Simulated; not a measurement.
CHBF2O at 2 levels of theory: results, times and hardware

CHBF2O (SMILES O=C(F)BF) has 6 atoms, and is taken here as neutral and with spin multiplicity 1. A run at the r²SCAN-D4/def2-SVP level (75 basis functions) took 1.7 s, on 2 threads of an Intel Xeon at 2.5 GHz (Skylake/Cascade Lake).

Neighbour distances include: C–F 1.37 Å, C–O 1.19 Å, B–F 1.30 Å, B–C 1.61 Å. Single points, computed with an electronic-structure code. Each one ran with 2 threads of an Intel Xeon at 2.5 GHz (Skylake/Cascade Lake).

Method     Basis                    Energy (hartree)  Wall time  Notes
r²SCAN-D4  def2-SVP (75 functions)  −338.08893        1.7 s      no search from other starts
HF         STO-3G (26 functions)    −332.30434        0.27 s

No cost ratio is given, since the runs differ in settings.

The r²SCAN-D4/def2-SVP run was launched with:
    dft run input.yaml --threads 2 --pin off --max-ram 4350MiB --events-out events.jsonl --progress --plain --runs-dir runs

Each time is the wall time of a single run on a shared host, where other jobs can slow it. The times of the program are those of a development build of December 2026. Unless noted, its times include a search for a lower state from other starts. Results belong to these settings; their convergence is not shown here.
